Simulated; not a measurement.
Timings for InSiPO: HF and r²SCAN

InSiPO has 4 atoms, and is taken here as neutral and with spin multiplicity 1. A run at the r²SCAN-D4/def2-SVP level (76 basis functions) needed 4.5 s, on 1 thread of an AMD EPYC (Zen 3). Every run below took under ten seconds.

Neighbour distances: In–O 2.02 Å, Si–P 2.12 Å, P–O 1.63 Å. Single points, computed with an electronic-structure code. Hardware for each run: 1 thread of an AMD EPYC (Zen 3).

Method     Basis                    Energy (hartree)  HOMO–LUMO gap (eV)  Wall time  Notes
r²SCAN-D4  def2-SVP (76 functions)  −895.90364        1.13                4.5 s      no search from other starts; core potential
HF         STO-3G (50 functions)    −6379.09071       –                   4.8 s

No cost ratio is given, since the runs differ in settings.

The r²SCAN-D4/def2-SVP run was launched with:
    dft run input.yaml --threads 1 --pin off --max-ram 2610MiB --events-out events.jsonl --progress --plain --runs-dir runs

Times are wall-clock times, each measured once on a host shared with other jobs, which makes it rough. The times of the program are those of a development build of December 2026. Unless noted, its times include a search for a lower state from other starts. Results belong to these settings; their convergence is not shown here.
